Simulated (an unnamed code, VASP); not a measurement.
# The cost of calculations on MoAgSe2

The system is a crystal of composition MoAgSe2. A run at the HSE06 level (4 atoms, 3×3×3 k mesh) took 9.6 min in VASP, with 1 MPI rank on an Intel Xeon.

Starting cell: 4 atoms, space group R3m, edges of 3.756, 3.756 and 7.517 Å, angles of 75.5°, 104.5° and 120°, 21.98 Å³ per atom. Relaxation of cell and atoms, run with the unnamed code. Settings: plane waves to 500 eV with PAW; a 6×6×6 k mesh; no spin polarisation; r²SCAN. Result: relaxed volume 21.29 Å³/atom, no gap.

Another cell: 4 atoms, space group R3m, edges of 3.723, 3.723 and 7.451 Å, angles of 75.5°, 104.5° and 120°, 21.40 Å³ per atom. Single point with forces and stress, run with VASP 6.6.1. Settings: plane waves to 400 eV with PAW (Ag, Mo_sv, Se); a 3×3×3 k mesh; no spin polarisation. HSE06 took 9.6 min with 1 MPI rank on an Intel Xeon. Result: no gap, pressure −1.6 GPa, largest force 2.681 eV/Å.

The forces show that the atoms are well away from equilibrium. The time of HSE06 includes a first step with PBE, which took 7.8 s.

Each step of the HSE06 run was launched with `mpirun -np 1 vasp_std > vasp.out`.

Times are wall-clock times, each measured once on a host shared with other jobs, which makes it rough. The 3×3×3 mesh is coarse, and a denser one would cost more. The results hold for the settings shown, and need not be converged.
